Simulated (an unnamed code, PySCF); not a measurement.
# C6H9F2: results and run times by method

C6H9F2 (SMILES C=C[C+](C)CC(F)F) has 17 atoms, and is taken here with a charge of +1 and with spin multiplicity 1. A run at the CCSD(T)/def2-SVP level (157 basis functions) finished in 67 s in the unnamed code, on 4 threads of an Arm Neoverse V1.

Neighbour distances: C–F 1.34 Å, C–C 1.36 to 1.55 Å, C–H 1.09 to 1.11 Å. Single points, computed with the unnamed code. Each run used 4 threads of an Arm Neoverse V1.
- MP2 (def2-TZVPP, 374 functions; 8 frozen orbitals): 14 s; energy −432.66866 hartree, correlation energy −1.45335 hartree
- CCSD(T) (def2-SVP, 157 functions; 8 frozen orbitals): 67 s; energy −431.97189 hartree, correlation energy −1.26224 hartree

No ratio is drawn from the two times, since the runs differ in settings.

Another geometry was used too. Neighbour distances: C–F 1.34 Å, C–C 1.35 to 1.56 Å, C–H 1.08 to 1.10 Å. NMR calculation, run with PySCF 2.14.0 (with in-house routines). Settings: pcSseg-1 (181 functions); density fitting; PBE0. Result: mean C shielding 47.6 ppm, mean H shielding 25.74 ppm, HOMO–LUMO gap 5.23 eV.

Another geometry was used too. Neighbour distances: C–F 1.33 to 1.35 Å, C–C 1.35 to 1.56 Å, C–H 1.08 to 1.10 Å. Single point, computed with the unnamed code. Settings: def2-SVP (157 functions); no search from other starts. r²SCAN-D4 took 2.1 s on 4 threads of an Arm Neoverse V1. Result: energy −432.86971 hartree.

The CCSD(T)/def2-SVP run was launched with `dft run input.yaml --threads 4 --pin off --max-ram 7830MiB --events-out events.jsonl --progress --plain --runs-dir runs`.

Times are wall-clock times, each measured once on a host shared with other jobs, which makes it rough. The unnamed code was a development build of December 2026, and later builds may differ in speed. Unless noted, its times include a search for a lower state from other starts. Results belong to these settings; their convergence is not shown here.
